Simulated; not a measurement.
# What PBE and full CI cost for GaH

GaH has 2 atoms, and is taken here with a charge of −1 and with spin multiplicity 6, which need not be its ground state. A run at the full CI/aug-cc-pVDZ level (45 basis functions) needed 11 s, on 1 thread of an Arm Neoverse V1. Every run below took under a minute.

Neighbour distances: Ga–H 1.60 Å. Single points, run with an electronic-structure code.

| Method | Basis | Energy (hartree) | Correlation energy (hartree) | Wall time | Hardware | Notes |
| --- | --- | --- | --- | --- | --- | --- |
| PBE | aug-cc-pVDZ (45 functions) | −1924.76622 | – | 6.5 s | 1 thread, Arm Neoverse V1 | unrestricted |
| revPBE | aug-cc-pVDZ (45 functions) | −1924.92710 | – | 7.0 s | 1 thread, Arm Neoverse V1 | unrestricted |
| r²SCAN | aug-cc-pVDZ (45 functions) | −1925.05652 | – | 16 s | 1 thread, Arm Neoverse V1 | unrestricted; also forces |
| HF | aug-cc-pVDZ (45 functions) | −1923.51326 | – | 1.6 s | 1 thread, Arm Neoverse V1 | unrestricted |
| B3LYP | aug-cc-pVDZ (45 functions) | −1925.10223 | – | 9.0 s | 1 thread, Arm Neoverse V1 | unrestricted |
| CAM-B3LYP | aug-cc-pVDZ (45 functions) | −1925.16125 | – | 4.1 s | 1 thread, Arm Neoverse V1 | unrestricted |
| PBE0 | aug-cc-pVDZ (45 functions) | −1924.81422 | – | 9.5 s | 1 thread, Arm Neoverse V1 | unrestricted; also forces |
| B2PLYP | aug-cc-pVDZ (45 functions) | −1924.63862 | – | 20 s | 1 thread, Arm Neoverse V1 | 14 frozen orbitals; unrestricted |
| RPA@PBE | aug-cc-pVDZ (45 functions) | −1923.56547 | −0.06758 | 22 s | 1 thread, Arm Neoverse V1 | 14 frozen orbitals; unrestricted |
| CCSD(T) | aug-cc-pVDZ (45 functions) | −1923.53465 | −0.02139 | 11 s | 1 thread, Arm Neoverse V1 | 14 frozen orbitals; unrestricted; also forces |
| CCSD(T) | aug-cc-pVTZ (82 functions) | −1923.62201 | −0.02602 | 26 s | 1 thread, AMD EPYC 7R13 (Zen 3) | 14 frozen orbitals; unrestricted; also forces |
| CCSDT(Q) | aug-cc-pVDZ (45 functions) | −1923.53479 | −0.02153 | 15 s | 1 thread, Arm Neoverse V1 | 14 frozen orbitals; unrestricted |
| CCSDT(Q) | aug-cc-pVTZ (82 functions) | −1923.62226 | −0.02626 | 26 s | 1 × NVIDIA H100 + 2 threads, AMD EPYC 7R13 (Zen 3) | 14 frozen orbitals; unrestricted |
| full CI | aug-cc-pVDZ (45 functions) | −1923.53332 | – | 11 s | 1 thread, Arm Neoverse V1 | 14 frozen orbitals; restricted open-shell |

No ratio to PBE/aug-cc-pVDZ is drawn for the higher levels, because of different hardware or settings or searches for a lower state. The highest filled level lies above zero in at least one run, where the extra charge is then held only by the finite basis. CCSDT(Q)/aug-cc-pVTZ lies 0.25 millihartree below CCSD(T)/aug-cc-pVTZ. The T1 diagnostic reaches 0.060, so coupled cluster is less dependable here than usual.

The full CI/aug-cc-pVDZ run was launched with `dft run in.yaml --threads 1 --pin off --events-out ev --progress --plain --max-ram 2393MiB`.

Times are wall-clock times, each measured once on a shared host, where other jobs can slow it. Other jobs may have used the GPU too. The times of the program are those of a development build of December 2026. Unless noted, its times include a search for a lower state from other starts. Results belong to these settings; their convergence is not shown here.
